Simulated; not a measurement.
How long does PBE0 take for TaH2Cl5?

TaH2Cl5 has 8 atoms, and is taken here as neutral and with spin multiplicity 1. A geometry optimisation at the PBE0/def2-SVP level (132 basis functions) finished in 61 s, on 4 threads of an Arm Neoverse V1. Every run below took under five minutes.

Neighbour distances at the start: Ta–Cl 2.27 to 2.31 Å, Ta–H 1.78 Å, Cl–H 1.33 Å. No bond of normal length joins TaHCl4 and HCl, which come within 1.86 Å. Geometry optimisation, computed with an electronic-structure code. Settings: def2-SVP (132 functions); core potential. PBE0 took 61 s on 4 threads of an Arm Neoverse V1. Result: energy −2357.96498 hartree, dipole 2.12 D.

Neighbour distances at the start: Ta–Cl 2.29 to 2.33 Å, Ta–H 1.77 Å, Cl–H 1.32 Å. No bond of normal length joins TaHCl4 and HCl, which come within 1.87 Å. Geometry optimisation, computed with an electronic-structure code. Settings: def2-SVP (132 functions); core potential. HF took 43 s on 2 threads of an Arm Neoverse V1. Result: energy −2354.54987 hartree, dipole 1.51 D.

The PBE0 run was launched with:
    dft run input.yaml --threads 4 --pin off --max-ram 5120MiB --backend cpu --events-out ev --progress --plain --runs-dir out

Each time is the wall time of a single run on a host shared with other jobs, which makes it rough. The times of the program are those of a development build of December 2026. Unless noted, its times include a search for a lower state from other starts. Results belong to these settings; their convergence is not shown here.
